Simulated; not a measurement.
# BNOF: results and run times by method

BNOF (SMILES F[B-]1=NO1) has 4 atoms, and is taken here with a charge of −1 and with spin multiplicity 1. A run at the r²SCAN-D4/def2-SVPD level (86 basis functions) took 4.8 s, on 1 thread of an AMD EPYC (Zen 3). Every run below took under ten seconds.

Neighbour distances: N–O 1.62 Å, B–F 1.37 Å, B–O 1.38 Å, B–N 1.33 Å. Single points, computed with an electronic-structure code. Hardware for each run: 1 thread of an AMD EPYC (Zen 3).
- r²SCAN-D4 (def2-SVPD, 86 functions; no search from other starts): 4.8 s; energy −254.39274 hartree
- HF (STO-3G, 20 functions): 0.47 s; energy −249.83231 hartree

No cost ratio is given, since the runs differ in settings. A busy host probably lengthened the run of r²SCAN-D4/def2-SVPD.

The r²SCAN-D4/def2-SVPD run was launched with `dft run input.yaml --threads 1 --pin off --max-ram 2610MiB --events-out events.jsonl --progress --plain --runs-dir runs`.

Times are wall-clock times, each measured once on a shared host, where other jobs can slow it. The times of the program are those of a development build of December 2026. Unless noted, its times include a search for a lower state from other starts. The results hold for the settings shown, and need not be converged.
